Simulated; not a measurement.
Timings for GaSiPH2F2: r²SCAN, CCSD(T) and more

GaSiPH2F2 (SMILES F[SiH](F)[PH][Ga]) has 7 atoms, and is taken here as neutral and with spin multiplicity 1. A run at the CCSD(T)/def2-SVP level (106 basis functions) needed 6.0 s, on 2 threads of an Intel Xeon 6975P-C (Granite Rapids). Every run below took under ten seconds.

Neighbour distances include: Ga–P 2.54 Å, Si–P 2.19 Å, Si–F 1.62 to 1.66 Å, P–H 1.44 Å. Single points, run with an electronic-structure code. Each one ran with 2 threads of an Intel Xeon 6975P-C (Granite Rapids).

Method   Basis                       Energy (hartree)  Correlation energy (hartree)  HOMO–LUMO gap (eV)  Dipole (D)  Wall time  Notes
PBE0     def2-TZVPD (238 functions)  −2756.15999       –                             4.19                2.33        8.7 s      also forces
MP2      def2-TZVPP (222 functions)  −2754.19842       −0.96946                      –                   –           5.4 s      21 frozen orbitals
CCSD(T)  def2-SVP (106 functions)    −2753.30962       −0.81763                      –                   –           6.0 s      21 frozen orbitals

No ratio to PBE0/def2-TZVPD is drawn for MP2/def2-TZVPP or CCSD(T)/def2-SVP, since the runs differ in settings.

Another geometry was used too. Neighbour distances include: Ga–P 2.67 Å, Si–P 2.18 Å, Si–F 1.60 to 1.72 Å, P–H 1.40 Å. Single point, run with an electronic-structure code. Settings: def2-SVP (106 functions); no search from other starts. r²SCAN-D4 took 1.6 s on 2 threads of an Intel Xeon 6975P-C (Granite Rapids). Result: energy −2755.97703 hartree, HOMO–LUMO gap 3.02 eV.

The CCSD(T)/def2-SVP run was launched with:
    dft run input.yaml --threads 2 --pin off --max-ram 4350MiB --events-out events.jsonl --progress --plain --runs-dir runs

Times are wall-clock times, each measured once on a shared host, where other jobs can slow it. The times of the program are those of a development build of December 2026. Unless noted, its times include a search for a lower state from other starts. The results hold for the settings shown, and need not be converged.
